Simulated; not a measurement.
# What PBE and RPA@PBE cost for C5H9AuO2

C5H9AuO2 has 17 atoms, and is taken here as neutral and with spin multiplicity 1. A run at the RPA@PBE/def2-TZVP level (311 basis functions) took 5.0 s, on 4 threads of an AMD EPYC 9R45 (Zen 5), building on an earlier run. Every run below took under ten seconds.

Neighbour distances include: Au–O 1.94 Å, Au–C 1.87 Å, C–O 1.14 to 1.42 Å, C–C 1.53 Å. Single points, computed with an electronic-structure code. Settings: def2-TZVP (311 functions); no search from other starts; core potential; started from an earlier run. Each run used 4 threads of an AMD EPYC 9R45 (Zen 5).

| Method | Energy (hartree) | Correlation energy (hartree) | HOMO–LUMO gap (eV) | Dipole (D) | Wall time | Notes |
| --- | --- | --- | --- | --- | --- | --- |
| LDA | −479.22187 | – | 2.87 | – | 1.0 s |  |
| PBE-D4 | −481.94426 | – | 2.90 | 1.35 | 1.9 s | also forces |
| r²SCAN-D4 | −482.18313 | – | 3.26 | – | 2.5 s |  |
| CAM-B3LYP-D4 | −482.10653 | – | 7.28 | – | 2.9 s |  |
| PBE0-D4 | −481.90714 | – | 4.96 | – | 2.5 s |  |
| r²SCAN0-D4 | −482.06704 | – | 5.23 | – | 3.2 s |  |
| MP2 | −481.00355 | −1.76358 | – | – | 3.0 s | 7 frozen orbitals |
| RPA@PBE | −481.77318 | −2.64542 | – | – | 5.0 s | 7 frozen orbitals |

No ratio to PBE-D4 is drawn for the higher levels, since the runs differ in settings.

The RPA@PBE run was launched with `dft run in.yaml --threads 4 --pin off --events-out ev --progress --plain --max-ram 4787MiB`.

Times are wall-clock times, each measured once on a shared host, where other jobs can slow it. The times of the program are those of a development build of December 2026. The results hold for the settings shown, and need not be converged.
